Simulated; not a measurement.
# The cost of calculations on Te2

Te2 has 2 atoms, and is taken here with a charge of −1 and with spin multiplicity 4, which need not be its ground state. A run at the CCSDTQ/STO-3G level (54 basis functions) needed 20 s, on 1 thread of an Arm Neoverse V1. Every run below took under a minute.

Neighbour distances: Te–Te 2.73 Å. Single points, computed with an electronic-structure code. Settings: STO-3G (54 functions); unrestricted. Each run used 1 thread of an Arm Neoverse V1.

| Method | Energy (hartree) | Correlation energy (hartree) | Wall time | Notes |
| --- | --- | --- | --- | --- |
| BLYP | −13098.07463 | – | 4.5 s |  |
| PBE | −13097.11387 | – | 4.5 s |  |
| r²SCAN | −13098.74137 | – | 20 s |  |
| HF | −13094.12742 | – | 4.5 s |  |
| B3LYP | −13098.35192 | – | 4.8 s |  |
| HSE06 | −13097.85542 | – | 5.4 s |  |
| PBE0 | −13097.80651 | – | 5.1 s |  |
| B2PLYP | −13097.35649 | – | 33 s | 36 frozen orbitals |
| MP2 | −13094.13137 | −0.00396 | 5.7 s | 36 frozen orbitals |
| RPA@PBE | −13094.18052 | −0.07112 | 5.4 s | 36 frozen orbitals |
| CCSD(T) | −13094.14838 | −0.02096 | 6.0 s | 36 frozen orbitals |
| CCSDT | −13094.14838 | −0.02097 | 6.3 s | 36 frozen orbitals |
| CCSDT(Q) | −13094.14838 | −0.02097 | 6.6 s | 36 frozen orbitals |
| CCSDTQ | −13094.14838 | −0.02097 | 20 s | 36 frozen orbitals |

No ratio to PBE is drawn for the higher levels, because of different settings or searches for a lower state. The T1 diagnostic reaches 0.058, so coupled cluster is less dependable here than usual.

The CCSDTQ run was launched with `dft run input.yaml --threads 1 --pin off --max-ram 2610MiB --events-out events.jsonl --progress --plain --runs-dir runs`.

Times are wall-clock times, each measured once on a host shared with other jobs, which makes it rough. The program was a development build of December 2026, and later builds may differ in speed. Unless noted, its times include a search for a lower state from other starts. Results belong to these settings; their convergence is not shown here.
